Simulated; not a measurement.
# The cost of calculations on AlHOCl

AlHOCl has 4 atoms, and is taken here with a charge of −1 and with spin multiplicity 1. A run at the CCSD(T)/def2-TZVPPD level (156 basis functions) took 13 s, on 2 threads of an Arm Neoverse V1. Every run below took under a minute.

Neighbour distances: Al–Cl 2.31 Å, O–Cl 1.60 Å, Al–H 1.69 Å. Single points, computed with an electronic-structure code. Settings: def2-TZVPPD (156 functions). Each run used 2 threads of an Arm Neoverse V1.
- PBE-D4: 2.2 s; energy −778.07285 hartree
- r²SCAN-D4: 4.5 s; energy −778.36443 hartree
- B3LYP-D4: 4.2 s; energy −778.50718 hartree
- PBE0-D4: 3.0 s; energy −778.11599 hartree, HOMO–LUMO gap 3.68 eV
- ωB97M-V: 8.0 s; energy −778.39881 hartree
- CCSD(T) (11 frozen orbitals): 13 s; energy −777.40455 hartree, correlation energy −0.57667 hartree

With matching settings and hardware, r²SCAN-D4 took about 2.1 times as long as PBE-D4, ωB97M-V about 3.7 times and CCSD(T) about 5.8 times.

The CCSD(T) run was launched with `dft run in.yaml --threads 2 --pin off --events-out ev --progress --plain --max-ram 4352MiB`.

Each time is the wall time of a single run on a shared host, where other jobs can slow it. The program was a development build of December 2026, and later builds may differ in speed. Unless noted, its times include a search for a lower state from other starts. Results belong to these settings; their convergence is not shown here.
